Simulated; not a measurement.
GeH3: results and run times by method

GeH3 has 4 atoms, and is taken here with a charge of −1 and with spin multiplicity 5, which need not be its ground state. A run at the RPA@PBE/aug-cc-pVDZ level (63 basis functions) took 53 s, on 1 thread of an Arm Neoverse V2. Every run below took under five minutes.

Neighbour distances: Ge–H 1.69 Å. Single points, computed with an electronic-structure code. Settings: unrestricted. Each run used 1 thread of an Arm Neoverse V2.

Method   Basis                       Energy (hartree)  Correlation energy (hartree)  Wall time  Notes
PBE      aug-cc-pVDZ (63 functions)  −2078.13711       –                             26 s
r²SCAN   aug-cc-pVDZ (63 functions)  −2078.43962       –                             67 s
HF       aug-cc-pVDZ (63 functions)  −2076.76344       –                             9.5 s
B3LYP    aug-cc-pVDZ (63 functions)  −2078.50056       –                             45 s
PBE0     aug-cc-pVDZ (63 functions)  −2078.18527       –                             27 s
ωB97M-V  aug-cc-pVDZ (63 functions)  −2078.29950       –                             78 s
B2PLYP   aug-cc-pVDZ (63 functions)  −2078.01379       –                             21 s       14 frozen orbitals
MP2      cc-pVDZ (42 functions)      −2076.80003       −0.10717                      0.90 s     9 frozen orbitals; no search from other starts
RPA@PBE  aug-cc-pVDZ (63 functions)  −2076.97272       −0.24564                      53 s       14 frozen orbitals
CCSD(T)  STO-3G (21 functions)       −2052.74384       −0.03265                      1.7 s      14 frozen orbitals

No ratio to PBE/aug-cc-pVDZ is drawn for the higher levels, because of different settings or searches for a lower state. The highest filled level lies above zero in at least one run, where the extra charge is then held only by the finite basis.

The RPA@PBE/aug-cc-pVDZ run was launched with:
    dft run in.yaml --threads 1 --pin off --events-out ev --progress --plain --max-ram 2393MiB

Each time is the wall time of a single run on a shared host, where other jobs can slow it. The times of the program are those of a development build of December 2026. Unless noted, its times include a search for a lower state from other starts. Results belong to these settings; their convergence is not shown here.
